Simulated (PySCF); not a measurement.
# How long does PBE0 take for C2H3O3S?

C2H3O3S (SMILES C=CS(=O)(=O)[O-]) has 9 atoms, and is taken here with a charge of −1 and with spin multiplicity 1. A TDDFT calculation at the PBE0/def2-SVPD level (160 basis functions) finished in 14 s in PySCF, on 1 thread of an Arm Neoverse V1. Every run below took under a minute.

Neighbour distances: S–O 1.46 Å, C–S 1.82 Å, C–C 1.31 Å, C–H 1.08 Å. TDDFT calculations with polarisability, computed with PySCF 2.14.0 (with in-house routines). Settings: def2-SVPD (160 functions); density fitting. Each run used 1 thread of an Arm Neoverse V1.

| Method | Lowest singlet excitation (eV) | HOMO–LUMO gap (eV) | Wall time | Notes |
| --- | --- | --- | --- | --- |
| LDA | 4.67 | 4.63 | 5.4 s | 3 singlets; continuum solvent, dimethylsulfoxide |
| PBE0 | 4.99 | 6.21 | 14 s | 6 singlets and 2 triplets |

No cost ratio is given, since the runs differ in settings.

Each time is the wall time of a single run on a shared host, where other jobs can slow it. The results hold for the settings shown, and need not be converged.
